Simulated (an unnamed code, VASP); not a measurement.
What PBE and HSE06 cost for GaAlAs2

The system is a crystal of composition GaAlAs2. A run at the HSE06 level (8 atoms, 4×2×4 k mesh) finished in 2.3 min in the unnamed code, on 4 threads of an AMD EPYC 7B13 (Zen 3).

Cell: 8 atoms, space group Pmn2_1, edges of 4.014, 8.024 and 5.669 Å, angles of 90°, 22.82 Å³ per atom. Single points with forces, stress and bands on a path, computed with the unnamed code. Settings: no spin polarisation. Each one ran with 4 threads of an AMD EPYC 7B13 (Zen 3).

Method  Basis        k mesh  Gap (eV)  Pressure (GPa)  Largest force (eV/Å)  Wall time
PBE     PAW, 420 eV  6×4×4   1.19      2.3             0.057                 18 s
r²SCAN  PAW, 500 eV  6×4×4   1.73      0.0             0.003                 15 s
HSE06   PAW, 420 eV  4×2×4   2.06      0.5             0.025                 2.3 min
PBE0    PAW, 420 eV  4×2×4   2.69      0.3             0.017                 2.3 min

No ratio to PBE is drawn for r²SCAN, HSE06 or PBE0, since the runs differ in settings.

The cell is the same as above. Single points with forces and stress, computed with VASP 6.6.1. Settings: no spin polarisation. Hardware for each run: 1 MPI rank on an AMD EPYC (Zen 5).

Method  Basis                       k mesh  Gap (eV)  Pressure (GPa)  Largest force (eV/Å)  Notes
PBE     PAW (Al, As, Ga_d), 500 eV  6×4×4   1.19      2.5             0.060                 also fields on a grid
r²SCAN  PAW (Al, As, Ga_d), 550 eV  6×4×4   1.72      0.0             0.016
HSE06   PAW (Al, As, Ga_d), 400 eV  4×2×4   2.07      0.2             0.031

Starting cell: 8 atoms, space group Pmn2_1, edges of 4.061, 8.113 and 5.731 Å, angles of 90°, 23.60 Å³ per atom. Relaxation of cell and atoms, computed with the unnamed code. Settings: plane waves to 500 eV with PAW; a 6×4×4 k mesh; no spin polarisation. r²SCAN took 42 s on 4 threads of an AMD EPYC 7B13 (Zen 3). Result: relaxed volume 22.82 Å³/atom, gap 1.73 eV.

The HSE06 (unnamed code) run was launched with:
    dft run input.yaml --threads 4 --pin off --max-ram 6451MiB --backend cpu --events-out ev --progress --plain --runs-dir out

Times are wall-clock times, each measured once on a host shared with other jobs, which makes it rough. The unnamed code was a development build of December 2026, and later builds may differ in speed. Gaps are read on the k mesh, which can miss the band edges. Results belong to these settings; their convergence is not shown here.
